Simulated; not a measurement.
# What PBE and MP2 cost for C5H3O5PW

C5H3O5PW has 15 atoms, and is taken here as neutral and with spin multiplicity 3, which need not be its ground state. A run at the MP2/def2-SVP level (205 basis functions) took 10 s, on 4 threads of an Arm Neoverse V2, building on an earlier run. Every run below took under a minute.

Neighbour distances: W–C 2.04 to 2.07 Å, C–O 1.15 to 1.16 Å, P–H 1.43 Å. No bond of normal length joins C5O5W and PH3, which come within 3.03 Å. Single points, computed with an electronic-structure code. Settings: unrestricted; no search from other starts; core potential; started from an earlier run. Each run used 4 threads of an Arm Neoverse V2.

| Method | Basis | Energy (hartree) | Correlation energy (hartree) | Wall time | Notes |
| --- | --- | --- | --- | --- | --- |
| PBE-D4 | def2-TZVP (405 functions) | −976.52625 | – | 14 s |  |
| r²SCAN-D4 | def2-TZVP (405 functions) | −976.95775 | – | 29 s |  |
| B3LYP-D4 | def2-TZVP (405 functions) | −977.28509 | – | 38 s |  |
| PBE0-D4 | def2-TZVP (405 functions) | −976.45716 | – | 47 s |  |
| r²SCANh-D4 | def2-TZVP (405 functions) | −976.88260 | – | 50 s |  |
| MP2 | def2-SVP (205 functions) | −974.01110 | −2.02367 | 10 s | 15 frozen orbitals |

No ratio to PBE-D4/def2-TZVP is drawn for the higher levels, because of different settings or a start from an earlier run.

The MP2/def2-SVP run was launched with `dft run in.yaml --threads 4 --pin off --events-out ev --progress --plain --max-ram 6963MiB`.

Times are wall-clock times, each measured once on a host shared with other jobs, which makes it rough. The program was a development build of December 2026, and later builds may differ in speed. The results hold for the settings shown, and need not be converged.
